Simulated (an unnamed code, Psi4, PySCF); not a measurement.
AsF3 at 22 levels of theory: results, times and hardware

AsF3 (SMILES F[As](F)F) has 4 atoms, and is taken here as neutral and with spin multiplicity 1. A run at the CCSD(T)/cc-pVDZ level (69 basis functions) took 8.1 s in the unnamed code, on 1 thread of an Arm Neoverse V2.

Neighbour distances: As–F 1.72 Å. Single points, computed with the unnamed code. Hardware for each run: 1 thread of an Arm Neoverse V2.

Method    Basis                   Energy (hartree)  Correlation energy (hartree)  HOMO–LUMO gap (eV)  Wall time  Notes
BLYP      STO-3G (33 functions)   −2505.56548       –                             –                   1.5 s
SVWN5     STO-3G (33 functions)   −2500.31989       –                             –                   0.96 s
r²SCAN    STO-3G (33 functions)   −2505.77164       –                             –                   3.9 s
HF        STO-3G (33 functions)   −2503.38869       –                             17.91               0.24 s
B3LYP     STO-3G (33 functions)   −2505.72177       –                             –                   1.6 s
HSE06     STO-3G (33 functions)   −2505.29921       –                             –                   1.8 s
PBE0      STO-3G (33 functions)   −2505.30990       –                             –                   1.6 s
B2PLYP    STO-3G (33 functions)   −2505.11495       –                             –                   2.4 s      12 frozen orbitals
MP2       STO-3G (33 functions)   −2503.46950       −0.08081                      –                   0.28 s     12 frozen orbitals
RPA@PBE   STO-3G (33 functions)   −2503.54510       −0.23459                      –                   2.3 s      12 frozen orbitals
CCSD(T)   STO-3G (33 functions)   −2503.49658       −0.10789                      –                   0.48 s     12 frozen orbitals
CCSD(T)   cc-pVDZ (69 functions)  −2533.26074       −0.70636                      –                   8.1 s      12 frozen orbitals
CCSDT     STO-3G (33 functions)   −2503.49787       −0.10918                      –                   0.94 s     12 frozen orbitals
CCSDT(Q)  STO-3G (33 functions)   −2503.49836       −0.10966                      –                   1.2 s      12 frozen orbitals
CCSDTQ    STO-3G (33 functions)   −2503.49826       −0.10957                      –                   62 s       12 frozen orbitals
full CI   STO-3G (33 functions)   −2503.49826       –                             –                   5.4 s      12 frozen orbitals

With matching settings and hardware, B2PLYP/STO-3G took about 1.5 times as long as BLYP/STO-3G, RPA@PBE/STO-3G about 1.5 times and full CI/STO-3G about 3.5 times. No ratio to BLYP/STO-3G is drawn for some of the others, because of different settings or a very short run. CCSDTQ/STO-3G lies 1.68 millihartree below CCSD(T)/STO-3G.

The geometry is the same as above. Single points, computed with Psi4 1.11. Settings: cc-pVDZ (69 functions). Hardware for each run: 1 thread of an Intel Xeon at 2.5 GHz (Skylake/Cascade Lake).

Method      Energy (hartree)  Correlation energy (hartree)  HOMO–LUMO gap (eV)  Dipole (D)  Notes
revPBE      −2535.16841       –                             6.63                2.18
B3LYP       −2535.48522       –                             8.51                2.48
DSD-PBEP86  −2534.09109       –                             –                   –           12 frozen orbitals; density fitting for correlation
MP2         −2533.23933       −0.68495                      –                   –           12 frozen orbitals
MP3         −2533.23304       −0.67865                      –                   –           12 frozen orbitals
CCSD(T)     −2533.26074       −0.70636                      –                   –           12 frozen orbitals

MP2 gives 97 % of the correlation energy of CCSD(T).

Neighbour distances at the start: As–F 1.75 Å. Geometry optimisations, run with the unnamed code.

Method     Basis                       Energy (hartree)  Dipole (D)  Wall time  Hardware                                              Notes
PBE-D4     def2-SVP (74 functions)     −2534.35474       2.33        3.3 s      2 threads, Arm Neoverse V1
r²SCAN-D4  def2-TZVPP (141 functions)  −2535.50140       2.36        9.0 s      4 threads, Intel Xeon at 2.7 GHz
B3LYP-D4   def2-TZVPP (141 functions)  −2535.67385       2.62        9.4 s      4 threads, Intel Xeon at 2.7 GHz
B2PLYP     def2-TZVPP (141 functions)  −2535.10606       –           31 s       4 threads, Intel Xeon Platinum 8259CL (Cascade Lake)  12 frozen orbitals

No ratio to PBE-D4/def2-SVP is drawn for r²SCAN-D4/def2-TZVPP, B3LYP-D4/def2-TZVPP or B2PLYP/def2-TZVPP, since the runs differ in hardware and settings.

Neighbour distances: As–F 1.72 Å. Single points, run with PySCF 2.14.0.

Method   Basis                   Energy (hartree)  Correlation energy (hartree)  HOMO–LUMO gap (eV)  Dipole (D)  Hardware                                               Notes
PBE      cc-pVDZ (69 functions)  −2534.83706       –                             6.60                2.18        1 thread, Intel Xeon Platinum 8488C (Sapphire Rapids)
r²SCAN   cc-pVDZ (69 functions)  −2535.31979       –                             7.20                2.33        1 thread, Intel Xeon Platinum 8488C (Sapphire Rapids)
B3LYP    cc-pVDZ (69 functions)  −2535.48521       –                             8.51                2.48        1 thread, Intel Xeon Platinum 8488C (Sapphire Rapids)
B2PLYP   cc-pVDZ (69 functions)  −2534.82435       –                             –                   –           1 thread, Intel Xeon Platinum 8488C (Sapphire Rapids)  12 frozen orbitals
MP2      6-31G* (74 functions)   −2533.05337       −0.77478                      –                   –           1 thread, Arm Neoverse V2                              12 frozen orbitals
CCSD(T)  cc-pVDZ (69 functions)  −2533.26074       −0.70636                      –                   –           1 thread, Intel Xeon Platinum 8488C (Sapphire Rapids)  12 frozen orbitals

At the same numerical settings on the same kind of machine, B3LYP/cc-pVDZ took about as long as PBE/cc-pVDZ, B2PLYP/cc-pVDZ about as long and CCSD(T)/cc-pVDZ about as long. No ratio to PBE/cc-pVDZ is drawn for MP2/6-31G*, since the runs differ in hardware and settings.

The CCSD(T)/cc-pVDZ (unnamed code) run was launched with:
    dft run molecule.yaml --threads 1 --pin off --max-ram 3480MiB --events-out events.jsonl --progress --plain --runs-dir runs

Times are wall-clock times, each measured once on a shared host, where other jobs can slow it. The unnamed code was a development build of December 2026, and later builds may differ in speed. Unless noted, its times include a search for a lower state from other starts. The results hold for the settings shown, and need not be converged.
